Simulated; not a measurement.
# CH2AlFS at 3 levels of theory: results, times and hardware

CH2AlFS (SMILES [F][Al]1[CH2][S]1) has 6 atoms, and is taken here as neutral and with spin multiplicity 3, which need not be its ground state. A run at the PBE0/def2-TZVPD level (184 basis functions) needed 2.0 min, on 1 thread of an Intel Xeon at 2.5 GHz (Skylake/Cascade Lake). Every run below took under five minutes.

Neighbour distances include: Al–S 2.32 Å, C–S 1.76 Å, Al–F 1.67 Å, Al–C 2.27 Å. Single points, computed with an electronic-structure code. Settings: unrestricted. Each run used 1 thread of an Intel Xeon at 2.5 GHz (Skylake/Cascade Lake).
- r²SCAN-D4 (def2-SVP, 74 functions; no search from other starts): 7.0 s; energy −779.34408 hartree
- HF (STO-3G, 30 functions): 1.4 s; energy −768.72629 hartree

No ratio is drawn from the two times, since the runs differ in settings.

Another geometry was used too. Neighbour distances include: Al–S 2.11 Å, C–S 1.99 Å, Al–F 1.65 Å, Al–C 1.90 Å. Single point, computed with an electronic-structure code. Settings: def2-TZVPD (184 functions); unrestricted. PBE0 took 2.0 min on 1 thread of an Intel Xeon at 2.5 GHz (Skylake/Cascade Lake). Result: energy −779.39150 hartree.

The PBE0/def2-TZVPD run was launched with `dft run input.yaml --threads 1 --pin off --max-ram 2610MiB --events-out events.jsonl --progress --plain --runs-dir runs`.

Times are wall-clock times, each measured once on a host shared with other jobs, which makes it rough. The program was a development build of December 2026, and later builds may differ in speed. Unless noted, its times include a search for a lower state from other starts. Results belong to these settings; their convergence is not shown here.
